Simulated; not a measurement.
# The cost of calculations on C2F2S

C2F2S (SMILES FC#CSF) has 5 atoms, and is taken here as neutral and with spin multiplicity 1. A run at the r²SCAN-D4/def2-SVP level (74 basis functions) finished in 1.1 s, on 2 threads of an Arm Neoverse V1. Every run below took under ten seconds.

Neighbour distances: S–F 1.66 Å, C–S 1.68 Å, C–F 1.28 Å, C–C 1.20 Å. Single points, computed with an electronic-structure code. Each run used 2 threads of an Arm Neoverse V1.

| Method | Basis | Energy (hartree) | Wall time | Notes |
| --- | --- | --- | --- | --- |
| r²SCAN-D4 | def2-SVP (74 functions) | −673.44716 | 1.1 s | no search from other starts |
| HF | STO-3G (29 functions) | −663.91662 | 0.10 s |  |

No cost ratio is given, since the runs differ in settings.

The r²SCAN-D4/def2-SVP run was launched with `dft run input.yaml --threads 2 --pin off --max-ram 4350MiB --events-out events.jsonl --progress --plain --runs-dir runs`.

Each time is the wall time of a single run on a shared host, where other jobs can slow it. The times of the program are those of a development build of December 2026. Unless noted, its times include a search for a lower state from other starts. The results hold for the settings shown, and need not be converged.
